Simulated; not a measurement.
# CH2LiO: results and run times by method

CH2LiO has 5 atoms, and is taken here as neutral and with spin multiplicity 2. A run at the CCSD(T)/def2-TZVPP level (109 basis functions) needed 17 s, on 2 threads of an Arm Neoverse V1. Every run below took under a minute.

Neighbour distances: C–O 1.30 Å, Li–O 1.70 Å, Li–C 2.11 Å, C–H 1.10 Å. Single points, computed with an electronic-structure code. Settings: def2-TZVPP (109 functions); unrestricted. Each one ran with 2 threads of an Arm Neoverse V1.

| Method | Energy (hartree) | Correlation energy (hartree) | Wall time | Notes |
| --- | --- | --- | --- | --- |
| PBE-D4 | −121.92448 | – | 1.6 s |  |
| r²SCAN-D4 | −122.01117 | – | 3.7 s |  |
| B3LYP-D4 | −122.09073 | – | 1.6 s |  |
| PBE0-D4 | −121.92755 | – | 1.4 s |  |
| ωB97M-V | −122.02229 | – | 6.5 s |  |
| CCSD(T) | −121.83792 | −0.47061 | 17 s | 2 frozen orbitals |

No ratio to PBE-D4 is drawn for the higher levels, because of different settings or searches for a lower state.

The CCSD(T) run was launched with `dft run in.yaml --threads 2 --pin off --events-out ev --progress --plain --max-ram 4352MiB`.

Times are wall-clock times, each measured once on a shared host, where other jobs can slow it. The program was a development build of December 2026, and later builds may differ in speed. Unless noted, its times include a search for a lower state from other starts. The results hold for the settings shown, and need not be converged.
